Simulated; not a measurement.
# How long does MP2 take for CdNH2F?

CdNH2F (SMILES [NH2][Cd][F]) has 5 atoms, and is taken here as neutral and with spin multiplicity 3, which need not be its ground state. A run at the MP2/def2-TZVP level (114 basis functions) took 21 s, on 1 thread of an Arm Neoverse V2.

Neighbour distances: Cd–F 1.94 Å, Cd–N 2.00 Å, N–H 1.01 Å. Single points, computed with an electronic-structure code. Settings: def2-TZVP (114 functions); unrestricted; core potential. Hardware for each run: 1 thread of an Arm Neoverse V2.
- PBE: 18 s; energy −323.34135 hartree
- HF: 13 s; energy −321.86360 hartree
- MP2 (2 frozen orbitals): 21 s; energy −322.80111 hartree, correlation energy −0.93751 hartree

No ratio to PBE is drawn for MP2, because of searches for a lower state.

The MP2 run was launched with `dft run molecule.yaml --threads 1 --pin off --max-ram 2610MiB --events-out events.jsonl --progress --plain --runs-dir runs`.

Times are wall-clock times, each measured once on a shared host, where other jobs can slow it. The program was a development build of December 2026, and later builds may differ in speed. Unless noted, its times include a search for a lower state from other starts. The results hold for the settings shown, and need not be converged.
